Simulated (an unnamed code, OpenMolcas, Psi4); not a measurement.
Timings for AlHOBr: BCCD and more

AlHOBr (SMILES [OH][Al][Br]) has 4 atoms, and is taken here as neutral and with spin multiplicity 2. A run at the BCCD/ANO-RCC-VDZP level (64 basis functions) finished in 33 s in the unnamed code, on 1 thread of an Arm Neoverse V2.

Neighbour distances: Al–Br 2.27 Å, Al–O 1.69 Å, O–H 0.96 Å. Single points, computed with the unnamed code. Each run used 1 thread of an Arm Neoverse V2.

Method  Basis                        Energy (hartree)  Correlation energy (hartree)  Dipole (D)  Wall time  Notes
HF      def2-SVP (69 functions)      −2889.42404       –                             3.30        2.5 s      unrestricted; also forces
B3LYP   6-31G* (71 functions)        −2892.21613       –                             3.07        10 s       unrestricted; also forces
PBE0    def2-SVP (69 functions)      −2891.55039       –                             2.86        10 s       unrestricted; also forces
MP2     def2-SVPD (96 functions)     −2889.91901       −0.47933                      –           14 s       15 frozen orbitals; unrestricted; also forces
BCCD    ANO-RCC-VDZP (64 functions)  −2922.86842       −0.43731                      –           33 s       no frozen orbitals; restricted open-shell; scalar-relativistic; low accuracy setting
CCSDT   STO-3G (33 functions)        −2858.22447       −0.07488                      –           1.7 s      20 frozen orbitals; unrestricted; density fitting; also forces

No ratio to HF/def2-SVP is drawn for the higher levels, because of different settings or searches for a lower state.

The geometry is the same as above. Single points, computed with Psi4 1.11. Settings: unrestricted. Each run used 1 thread of an Intel Xeon Platinum 8259CL (Cascade Lake).

Method  Basis                     Energy (hartree)  Dipole (D)  Notes
XLYP    pcSseg-2 (156 functions)  −2918.68218       2.70        sfX2C; density fitting
PBE0    def2-SVP (69 functions)   −2891.55039       2.86

The geometry is the same as above. Single points with forces, run with OpenMolcas 26.06. Settings: unrestricted. Hardware for each run: 1 thread of an Intel Xeon 6975P-C (Granite Rapids).

Method  Basis                    Energy (hartree)  Dipole (D)
TPSS    cc-pVDZ (64 functions)   −2892.39559       2.60
HF      def2-SVP (69 functions)  −2889.42404       3.30
PBE0    def2-SVP (69 functions)  −2891.55039       2.86

The BCCD/ANO-RCC-VDZP run was launched with:
    dft run in.yaml --threads 1 --pin off --max-ram 2610MiB --events-out events.jsonl --progress --plain --runs-dir runs

Each time is the wall time of a single run on a host shared with other jobs, which makes it rough. The unnamed code was a development build of December 2026, and later builds may differ in speed. Unless noted, its times include a search for a lower state from other starts. The results hold for the settings shown, and need not be converged.
